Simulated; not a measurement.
# Si2OF4: results and run times by method

Si2OF4 (SMILES F[Si]O[Si](F)(F)F) has 7 atoms, and is taken here as neutral and with spin multiplicity 3, which need not be its ground state. A run at the PBE0/def2-SVPD level (163 basis functions) finished in 4.2 s, on 2 threads of an Intel Xeon 6975P-C (Granite Rapids).

Neighbour distances: Si–F 1.59 to 1.64 Å, Si–O 1.63 to 1.68 Å. Single point, computed with an electronic-structure code. Settings: def2-SVPD (163 functions); unrestricted. PBE0 took 4.2 s on 2 threads of an Intel Xeon 6975P-C (Granite Rapids). Result: energy −1052.56820 hartree.

Another geometry was used too. Neighbour distances: Si–F 1.58 to 1.62 Å, Si–O 1.58 to 1.63 Å. Single point, computed with an electronic-structure code. Settings: def2-SVP (106 functions); unrestricted; no search from other starts. r²SCAN-D4 took 1.8 s on 2 threads of an Intel Xeon 6975P-C (Granite Rapids). Result: energy −1052.97341 hartree.

The PBE0/def2-SVPD run was launched with `dft run input.yaml --threads 2 --pin off --max-ram 4350MiB --events-out events.jsonl --progress --plain --runs-dir runs`.

Times are wall-clock times, each measured once on a shared host, where other jobs can slow it. The times of the program are those of a development build of December 2026. Unless noted, its times include a search for a lower state from other starts. Results belong to these settings; their convergence is not shown here.
